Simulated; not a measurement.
# CH9NSSi2 at 8 levels of theory: results, times and hardware

CH9NSSi2 (SMILES CS[SiH](N)[SiH3]) has 14 atoms, and is taken here as neutral and with spin multiplicity 1. A run at the CCSD(T)/def2-TZVPP level (314 basis functions) needed 7.5 s, on one NVIDIA H100 GPU and 2 threads of an AMD EPYC 7R13 (Zen 3).

Neighbour distances include: Si–S 2.13 Å, Si–Si 2.34 Å, C–S 1.82 Å, Si–N 1.72 Å. Single points, computed with an electronic-structure code. Each run used one NVIDIA H100 GPU and 2 threads of an AMD EPYC 7R13 (Zen 3).

| Method | Basis | Energy (hartree) | Correlation energy (hartree) | HOMO–LUMO gap (eV) | Dipole (D) | Wall time | Notes |
| --- | --- | --- | --- | --- | --- | --- | --- |
| PBE-D4 | def2-TZVPP (314 functions) | −1074.98274 | – | 4.81 | 2.14 | 3.0 s | also forces |
| r²SCAN-D4 | def2-TZVPP (314 functions) | −1075.44086 | – | 5.36 | 2.22 | 3.9 s | also forces |
| B3LYP-D4 | def2-TZVPP (314 functions) | −1075.66355 | – | 6.36 | 2.13 | 3.4 s | also forces |
| PBE0-D4 | def2-TZVPP (314 functions) | −1075.08753 | – | 6.79 | – | 2.6 s |  |
| ωB97X-V | def2-TZVPP (314 functions) | −1075.39675 | – | 11.04 | – | 4.6 s |  |
| B2PLYP | def2-TZVPP (314 functions) | −1075.11714 | – | – | – | 2.4 s | 17 frozen orbitals |
| MP2 | def2-QZVPP (594 functions) | −1073.99915 | −0.88372 | – | – | 7.0 s | 17 frozen orbitals |
| CCSD(T) | def2-TZVPP (314 functions) | −1074.00985 | −0.92851 | – | – | 7.5 s | 17 frozen orbitals |

No ratio to PBE-D4/def2-TZVPP is drawn for the higher levels, because of different settings or a GPU on a shared host.

The CCSD(T)/def2-TZVPP run was launched with `dft run in.yaml --threads 2 --pin off --events-out ev --progress --plain --max-ram 22528MiB --backend cuda --devices 0, --max-vram 18GiB`.

Each time is the wall time of a single run on a shared host, where other jobs can slow it. Other jobs may have used the GPU too. The program was a development build of December 2026, and later builds may differ in speed. Unless noted, its times include a search for a lower state from other starts. The results hold for the settings shown, and need not be converged.
